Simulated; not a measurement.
# Timings for Sn2O: PBE, HSE06 and more

Sn2O has 3 atoms, and is taken here as neutral and with spin multiplicity 1. A run at the HSE06-D4/def2-TZVP level (131 basis functions) finished in 17 s, on 2 threads of an Arm Neoverse V2, building on an earlier run.

Neighbour distances: Sn–O 1.98 Å. Single points, computed with an electronic-structure code. Settings: def2-TZVP (131 functions); no search from other starts; core potential; started from an earlier run. Hardware for each run: 2 threads of an Arm Neoverse V2.

| Method | Energy (hartree) | HOMO–LUMO gap (eV) | Wall time | Notes |
| --- | --- | --- | --- | --- |
| PBE-D4 | −503.78845 | – | 16 s | also forces |
| r²SCAN-D4 | −503.97445 | – | 20 s |  |
| HSE06-D4 | −503.77281 | 0.26 | 17 s |  |
| PBE0-D4 | −503.77708 | 0.95 | 7.0 s |  |
| r²SCAN0-D4 | −503.88918 | 1.08 | 34 s |  |

No ratio to PBE-D4 is drawn for the higher levels, since the runs differ in settings.

The HSE06-D4 run was launched with `dft run in.yaml --threads 2 --pin off --events-out ev --progress --plain --max-ram 4352MiB`.

Each time is the wall time of a single run on a host shared with other jobs, which makes it rough. The program was a development build of December 2026, and later builds may differ in speed. Results belong to these settings; their convergence is not shown here.
